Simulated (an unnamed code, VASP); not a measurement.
# The cost of calculations on SnF

The system is a crystal of composition SnF. A run at the r²SCAN level (2 atoms, 11×11×11 k mesh) took 2.8 min in VASP, with 1 MPI rank on an AMD EPYC 7R13 (Zen 3).

Starting cell: 2 atoms, space group Fm-3m, edges of 3.854 Å, angles of 60°, 20.23 Å³ per atom. Relaxation of cell and atoms, computed with the unnamed code. Further output: fields on a grid. Settings: plane waves to 420 eV with PAW; an 18×18×18 k mesh; no spin polarisation; PBE. Result: relaxed volume 20.30 Å³/atom, no gap.

Another cell: 2 atoms, space group Fm-3m, edges of 3.773 Å, angles of 60°, 18.98 Å³ per atom. Single point with fields on a grid, run with VASP 6.6.1. Settings: plane waves to 660 eV with PAW (F, Sn_d); an 11×11×11 k mesh; no spin polarisation. r²SCAN took 2.8 min with 1 MPI rank on an AMD EPYC 7R13 (Zen 3). Result: no gap, pressure 2.6 GPa.

The time of r²SCAN includes a first step with PBE, which took 41 s. A busy host probably lengthened the run of r²SCAN.

Each step of the r²SCAN run was launched with `mpirun -np 1 vasp_std > vasp.out`.

Each time is the wall time of a single run on a shared host, where other jobs can slow it. The results hold for the settings shown, and need not be converged.
